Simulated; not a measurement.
What r²SCAN and CCSD(T) cost for InAlN2H5F

InAlN2H5F has 10 atoms, and is taken here as neutral and with spin multiplicity 1. A run at the CCSD(T)/def2-SVP level (111 basis functions) needed 17 s, on 2 threads of an Intel Xeon Platinum 8259CL (Cascade Lake).

Neighbour distances include: In–Al 2.93 Å, In–N 2.48 Å, Al–F 1.74 Å, Al–N 1.89 Å. Single points, run with an electronic-structure code. Settings: core potential. Hardware for each run: 2 threads of an Intel Xeon Platinum 8259CL (Cascade Lake).

Method   Basis                       Energy (hartree)  Correlation energy (hartree)  HOMO–LUMO gap (eV)  Dipole (D)  Wall time  Notes
PBE0     def2-TZVPD (258 functions)  −644.88969        –                             5.32                3.13        14 s       also forces
MP2      def2-TZVPP (255 functions)  −643.74171        −1.05638                      –                   –           13 s       12 frozen orbitals
CCSD(T)  def2-SVP (111 functions)    −643.07607        −0.73889                      –                   –           17 s       12 frozen orbitals

No ratio to PBE0/def2-TZVPD is drawn for MP2/def2-TZVPP or CCSD(T)/def2-SVP, since the runs differ in settings.

Another geometry was used too. Neighbour distances include: In–Al 2.98 Å, In–N 2.58 Å, Al–F 1.72 Å, Al–N 1.89 Å. Single point, computed with an electronic-structure code. Settings: def2-SVP (111 functions); no search from other starts; core potential. r²SCAN-D4 took 2.2 s on 2 threads of an Intel Xeon Platinum 8259CL (Cascade Lake). Result: energy −644.82088 hartree, HOMO–LUMO gap 4.04 eV.

The CCSD(T)/def2-SVP run was launched with:
    dft run input.yaml --threads 2 --pin off --max-ram 4350MiB --events-out events.jsonl --progress --plain --runs-dir runs

Each time is the wall time of a single run on a host shared with other jobs, which makes it rough. The program was a development build of December 2026, and later builds may differ in speed. Unless noted, its times include a search for a lower state from other starts. Results belong to these settings; their convergence is not shown here.
